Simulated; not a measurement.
# What r²SCAN and PBE0 cost for BH2Cl2

BH2Cl2 has 5 atoms, and is taken here as neutral and with spin multiplicity 2. A geometry optimisation at the PBE0-D4/cc-pVDZ level (60 basis functions) needed 17 s, on 1 thread of an Arm Neoverse V1. Every run below took under a minute.

Neighbour distances at the start: B–Cl 1.74 Å, H–H 0.72 Å. No bond of normal length joins BCl2 and H2, which come within 2.40 Å. Geometry optimisation, run with an electronic-structure code. Settings: cc-pVDZ (60 functions); unrestricted. PBE0-D4 took 17 s on 1 thread of an Arm Neoverse V1. Result: energy −946.09405 hartree, dipole 0.39 D.

Neighbour distances at the start: B–Cl 1.74 Å, H–H 0.72 Å. No bond of normal length joins BCl2 and H2, which come within 2.40 Å. Geometry optimisation, run with an electronic-structure code. Settings: def2-SVP (60 functions); unrestricted. r²SCAN took 14 s on 2 threads of an Arm Neoverse V1. Result: energy −946.04257 hartree, dipole 0.44 D.

The PBE0-D4/cc-pVDZ run was launched with `dft run input.yaml --threads 1 --pin off --max-ram 2048MiB --backend cpu --events-out ev --progress --plain --runs-dir out`.

Each time is the wall time of a single run on a shared host, where other jobs can slow it. The times of the program are those of a development build of December 2026. Unless noted, its times include a search for a lower state from other starts. The results hold for the settings shown, and need not be converged.
